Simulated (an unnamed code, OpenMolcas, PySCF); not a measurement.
# The cost of calculations on BHSF2

BHSF2 (SMILES FB(F)S) has 5 atoms, and is taken here as neutral and with spin multiplicity 1. A run at the CCSD(T)/def2-QZVPP level (271 basis functions) finished in 3.7 s in the unnamed code, on one NVIDIA H100 GPU and 2 threads of an AMD EPYC 7R13 (Zen 3).

Neighbour distances: B–S 1.80 Å, B–F 1.32 Å, S–H 1.34 Å. The geometry need not be a minimum. Single points, run with the unnamed code.

| Method | Basis | Energy (hartree) | Correlation energy (hartree) | HOMO–LUMO gap (eV) | Wall time | Hardware | Notes |
| --- | --- | --- | --- | --- | --- | --- | --- |
| LDA | def2-TZVPP (149 functions) | −620.67875 | – | – | 0.35 s | 4 threads, Arm Neoverse V2 |  |
| PBE-D4 | def2-TZVPP (149 functions) | −623.19553 | – | – | 0.50 s | 4 threads, Arm Neoverse V2 |  |
| B97M-V | def2-TZVPP (149 functions) | −623.43315 | – | – | 2.1 s | 4 threads, Arm Neoverse V2 |  |
| r²SCAN-D4 | def2-TZVPP (149 functions) | −623.47076 | – | – | 1.2 s | 4 threads, Arm Neoverse V2 |  |
| B3LYP-D4 | def2-TZVPP (149 functions) | −623.62058 | – | – | 0.70 s | 4 threads, Arm Neoverse V2 |  |
| PBE0-D4 | def2-TZVPP (149 functions) | −623.23207 | – | 8.58 | 0.70 s | 4 threads, Arm Neoverse V2 |  |
| ωB97M-V | def2-TZVPP (149 functions) | −623.51660 | – | – | 2.2 s | 4 threads, Arm Neoverse V2 |  |
| PBE-QIDH | def2-TZVPP (149 functions) | −623.11896 | – | – | 1.2 s | 4 threads, Arm Neoverse V2 | 8 frozen orbitals |
| MP2 | def2-QZVPP (271 functions) | −622.80283 | −0.83507 | – | 2.8 s | 4 threads, Arm Neoverse V2 | 8 frozen orbitals |
| RPA@PBE | def2-TZVPP (149 functions) | −623.08399 | −1.18668 | – | 1.1 s | 4 threads, Arm Neoverse V2 | 8 frozen orbitals |
| CCSD(T) | def2-TZVPP (149 functions) | −622.75854 | −0.81190 | – | 8.0 s | 4 threads, Arm Neoverse V2 | 8 frozen orbitals |
| CCSD(T) | def2-QZVPP (271 functions) | −622.84804 | −0.88027 | – | 3.7 s | 1 × NVIDIA H100 + 2 threads, AMD EPYC 7R13 (Zen 3) | 8 frozen orbitals |

On like hardware and at like settings, PBE-QIDH/def2-TZVPP took about 0.58 times as long as B97M-V/def2-TZVPP, RPA@PBE/def2-TZVPP about 0.51 times and CCSD(T)/def2-TZVPP about 3.7 times. A ratio under one can come from fewer iterations or a quieter host. No ratio to B97M-V/def2-TZVPP is drawn for some of the others, because of different hardware or settings or a very short run. MP2/def2-QZVPP gives 95 % of the correlation energy of CCSD(T)/def2-QZVPP.

Another geometry was used too. Neighbour distances: B–S 1.78 Å, B–F 1.31 to 1.32 Å, S–H 1.33 Å. Single points, run with OpenMolcas 26.06. Each run used 1 thread of an Arm Neoverse V1.

| Method | Basis | Energy (hartree) | Correlation energy (hartree) | HOMO–LUMO gap (eV) | Dipole (D) | Notes |
| --- | --- | --- | --- | --- | --- | --- |
| PBE | def2-SVP (65 functions) | −622.77972 | – | 6.53 | 1.33 | also forces |
| TPSS | STO-3G (25 functions) | −615.91385 | – | 6.84 | 0.74 | also forces |
| HF | def2-SVP (65 functions) | −621.52786 | – | 15.50 | 1.50 | also forces |
| PBE0 | def2-SVP (65 functions) | −622.81891 | – | 8.87 | 1.41 | also forces |
| CCSD | def2-SVPD (101 functions) | −622.16976 | −0.62782 | – | – | 8 frozen orbitals; Cholesky decomposition |

On like hardware and at like settings, PBE0/def2-SVP took about as long as PBE/def2-SVP. No ratio to PBE/def2-SVP is drawn for TPSS/STO-3G or CCSD/def2-SVPD, since the runs differ in settings.

Neighbour distances: B–S 1.80 Å, B–F 1.32 Å, S–H 1.34 Å. Single points, computed with PySCF 2.14.0. Settings: def2-TZVPP (149 functions); density fitting. Hardware for each run: 1 thread of an Arm Neoverse N1.

| Method | Energy (hartree) | Correlation energy (hartree) | HOMO–LUMO gap (eV) | Dipole (D) | Notes |
| --- | --- | --- | --- | --- | --- |
| PBE-D4 | −623.19560 | – | 6.27 | 1.24 |  |
| r²SCAN-D4 | −623.47083 | – | 6.99 | 1.27 |  |
| PBE0-D4 | −623.23210 | – | 8.58 | 1.31 |  |
| PBE-QIDH | −623.11889 | – | – | – | 8 frozen orbitals |
| MP2 | −622.71097 | −0.76440 | – | – | 8 frozen orbitals |
| CCSD(T) | −622.75916 | −0.81258 | – | – | 8 frozen orbitals |

MP2 gives 94 % of the correlation energy of CCSD(T).

The CCSD(T)/def2-QZVPP run was launched with `dft run in.yaml --threads 2 --pin off --events-out ev --progress --plain --max-ram 22528MiB --backend cuda --devices 0, --max-vram 18GiB`.

Times are wall-clock times, each measured once on a host shared with other jobs, which makes it rough. Other jobs may have used the GPU too. The times of the unnamed code are those of a development build of December 2026. Unless noted, its times include a search for a lower state from other starts. The results hold for the settings shown, and need not be converged.
